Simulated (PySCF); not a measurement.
# CH4B3Cl2F at 5 levels of theory: results, times and hardware

CH4B3Cl2F (SMILES FBBCB(Cl)Cl) has 11 atoms, and is taken here as neutral and with spin multiplicity 1. An NMR calculation at the B3LYP/pcSseg-1 level (153 basis functions) needed 17 s in PySCF, on 1 thread of an Arm Neoverse V1.

Neighbour distances include: B–Cl 1.75 Å, B–F 1.33 Å, B–C 1.56 to 1.57 Å, B–B 1.69 Å. NMR calculations, computed with PySCF 2.14.0 (with in-house routines). Settings: pcSseg-1 (153 functions); density fitting. Each run used 1 thread of an Arm Neoverse V1.
- LDA: 19 s; mean C shielding 117.6 ppm, mean H shielding 24.80 ppm, HOMO–LUMO gap 3.10 eV
- B97-D: 20 s; mean C shielding 128.5 ppm, mean H shielding 26.02 ppm, HOMO–LUMO gap 3.57 eV
- B3LYP: 17 s; mean C shielding 127.3 ppm, mean H shielding 26.04 ppm, HOMO–LUMO gap 5.32 eV
- BHandHLYP: 13 s; mean C shielding 136.3 ppm, mean H shielding 26.34 ppm, HOMO–LUMO gap 8.13 eV
- WP04: 19 s; mean C shielding 127.4 ppm, mean H shielding 26.83 ppm, HOMO–LUMO gap 5.16 eV

At the same numerical settings on the same kind of machine, B3LYP took about as long as LDA.

Times are wall-clock times, each measured once on a shared host, where other jobs can slow it. The results hold for the settings shown, and need not be converged.
